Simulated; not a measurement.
# Timings for CuGaBr4: PBEsol and r²SCAN

The system is a crystal of composition CuGaBr4. A relaxation of cell and atoms at the r²SCAN+rVV10 level (6 atoms, 6×6×6 k mesh) finished in 4.0 min, on 2 threads of an Intel Xeon 6975P-C (Granite Rapids).

Starting cell: 6 atoms, space group I222, edges of 6.743 Å, angles of 126.2°, 126.7° and 79.1°, 31.96 Å³ per atom. Relaxation of cell and atoms, computed with an electronic-structure code. Settings: plane waves to 500 eV with PAW; a 6×6×6 k mesh; no spin polarisation. r²SCAN+rVV10 took 4.0 min on 2 threads of an Intel Xeon 6975P-C (Granite Rapids). Result: relaxed volume 29.00 Å³/atom, gap 2.13 eV.

Starting cell: 6 atoms, space group P1, edges of 6.743, 6.757 and 6.730 Å, angles of 125.9°, 126° and 79.6°, 32.43 Å³ per atom. Relaxation of cell and atoms, computed with an electronic-structure code. Settings: plane waves to 420 eV with PAW; a 4×4×4 k mesh; no spin polarisation. PBEsol took 41 s on 2 threads of an Intel Xeon 6975P-C (Granite Rapids). Result: relaxed volume 31.75 Å³/atom, gap 1.84 eV.

The r²SCAN+rVV10 run was launched with `dft run input.yaml --threads 2 --pin off --max-ram 2211MiB --backend cpu --events-out ev --progress --plain --runs-dir out`.

Times are wall-clock times, each measured once on a shared host, where other jobs can slow it. The times of the program are those of a development build of December 2026. Gaps are read on the k mesh, which can miss the band edges. The results hold for the settings shown, and need not be converged.
